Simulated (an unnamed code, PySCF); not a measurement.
How long does PBE0 take for CH11PSi3?

CH11PSi3 (SMILES [SiH3]C[SiH]([SiH3])P) has 16 atoms, and is taken here as neutral and with spin multiplicity 1. An NMR calculation at the PBE0/pcSseg-1 level (168 basis functions) needed 24 s in PySCF, on 1 thread of an Arm Neoverse V1.

Neighbour distances include: Si–P 2.25 Å, Si–Si 2.33 Å, Si–C 1.90 to 1.91 Å, P–H 1.38 Å. Single points, computed with the unnamed code. Each one ran with 4 threads of an Arm Neoverse V1.

Method     Basis                     Energy (hartree)  Notes
r²SCAN-D4  def2-SVP (141 functions)  −1254.01055       no search from other starts
HF         STO-3G (52 functions)     −1237.58049

Another geometry was used too. Neighbour distances include: Si–P 2.26 Å, Si–Si 2.32 Å, Si–C 1.90 to 1.92 Å, P–H 1.38 Å. NMR calculation with field gradients, run with PySCF 2.14.0 (with in-house routines). Settings: pcSseg-1 (168 functions); density fitting. PBE0 took 24 s on 1 thread of an Arm Neoverse V1. Result: mean C shielding 192.9 ppm, mean H shielding 29.03 ppm, HOMO–LUMO gap 7.20 eV.

The r²SCAN-D4/def2-SVP run was launched with:
    dft run input.yaml --threads 4 --pin off --max-ram 7830MiB --events-out events.jsonl --progress --plain --runs-dir runs

Each time is the wall time of a single run on a shared host, where other jobs can slow it. The results hold for the settings shown, and need not be converged.
